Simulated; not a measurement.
# What PBE and r²SCAN cost for ZrTiO3

The system is a crystal of composition ZrTiO3. A run at the r²SCAN level (5 atoms, 10×6×6 k mesh) needed 2.0 min, on 1 thread of an Intel Xeon Platinum 8259CL (Cascade Lake). Every run below took under five minutes.

Cell: 5 atoms, space group Amm2, edges of 2.973, 5.866 and 5.866 Å, angles of 60.9°, 90° and 90°, 17.88 Å³ per atom. Single points with forces, stress and populations, computed with an electronic-structure code. Settings: a 10×6×6 k mesh; spin-polarised. Each one ran with 1 thread of an Intel Xeon Platinum 8259CL (Cascade Lake).

| Method | Basis | Gap (eV) | Pressure (GPa) | Largest force (eV/Å) | Net moment (μB) | Wall time | Notes |
| --- | --- | --- | --- | --- | --- | --- | --- |
| PBE | PAW, 420 eV | none | 0.0 | 0.009 | 0.95 | 3.4 min | also bands on a path, DOS, Bader charges and fields on a grid |
| r²SCAN | PAW, 500 eV | none | −1.5 | 0.223 | 1.00 | 2.0 min |  |

No ratio is drawn from the two times, since the runs differ in settings.

The r²SCAN run was launched with `dft run input.yaml --threads 1 --pin off --max-ram 2560MiB --backend cpu --events-out ev --progress --plain --runs-dir out`.

Times are wall-clock times, each measured once on a shared host, where other jobs can slow it. The program was a development build of December 2026, and later builds may differ in speed. With spin, its times can include a search for a lower state. Some runs may not have reached the lowest state. The results hold for the settings shown, and need not be converged.
